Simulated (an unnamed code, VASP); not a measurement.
# What PBE and r²SCAN cost for Lu3PbN

The system is a crystal of composition Lu3PbN. A run at the r²SCAN level (5 atoms, 4×4×4 k mesh) finished in 3.0 min in VASP, with 1 MPI rank on an Intel Xeon Platinum 8375C (Ice Lake).

Cell: 5 atoms, space group Pm-3m, edges of 4.765 Å, angles of 90°, 21.64 Å³ per atom. Single point with forces and stress, computed with the unnamed code. Settings: plane waves to 420 eV with PAW; a 4×4×4 k mesh; no spin polarisation; PBE. Result: no gap, pressure −2.5 GPa.

Another cell: 5 atoms, space group Pm-3m, edges of 4.744 Å, angles of 90°, 21.35 Å³ per atom. Single point, computed with VASP 6.6.1. Settings: plane waves to 520 eV with PAW (Lu, N, Pb_d); a 4×4×4 k mesh; no spin polarisation. r²SCAN took 3.0 min with 1 MPI rank on an Intel Xeon Platinum 8375C (Ice Lake). Result: no gap, pressure −3.3 GPa.

The time of r²SCAN includes a first step with PBE, which took 51 s.

Each step of the r²SCAN run was launched with `mpirun -np 1 vasp_std > vasp.out`.

Times are wall-clock times, each measured once on a host shared with other jobs, which makes it rough. The unnamed code was a development build of December 2026. The results hold for the settings shown, and need not be converged.
